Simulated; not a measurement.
# The cost of calculations on FeGa15N16

The system is a supercell of composition FeGa15N16 with a charge of −1 per cell. A run at the r²SCAN level (32 atoms, 1×1×1 shifted k mesh) finished in 8.6 s, on 8 threads of an Intel Xeon 6975P-C (Granite Rapids). Every run below took under ten seconds.

Cell: 32 atoms, edges of 6.437, 6.437 and 10.487 Å, angles of 90°, 90° and 120°, 11.76 Å³ per atom. Single points with forces, run with an electronic-structure code. Settings: a 1×1×1 shifted k mesh; spin-polarised; total moment held. Each run used 8 threads of an Intel Xeon 6975P-C (Granite Rapids).

| Method | Basis | Gap (eV) | Largest force (eV/Å) | Net moment (μB) | Wall time |
| --- | --- | --- | --- | --- | --- |
| LDA | PAW (an earlier set), 420 eV | 0.08 | 0.147 | 4.00 | 5.3 s |
| PBE | PAW (an earlier set), 550 eV | 0.32 | 0.028 | 4.00 | 6.2 s |
| r²SCAN | PAW (an earlier set), 500 eV | 1.04 | 0.325 | 4.00 | 8.6 s |

No ratio to PBE is drawn for r²SCAN, since the runs differ in settings.

The r²SCAN run was launched with `dft run input.yaml --threads 8 --pin off --max-ram 19783MiB --backend cpu --events-out ev --progress --plain --runs-dir out`.

Times are wall-clock times, each measured once on a shared host, where other jobs can slow it. The program was a development build of December 2026, and later builds may differ in speed. With spin, its times can include a search for a lower state. Gaps lie between the cell's highest filled and lowest empty level on the k mesh. The 1×1×1 mesh is coarse, and a denser one would cost more. Some runs may not have reached the lowest state. The results hold for the settings shown, and need not be converged.
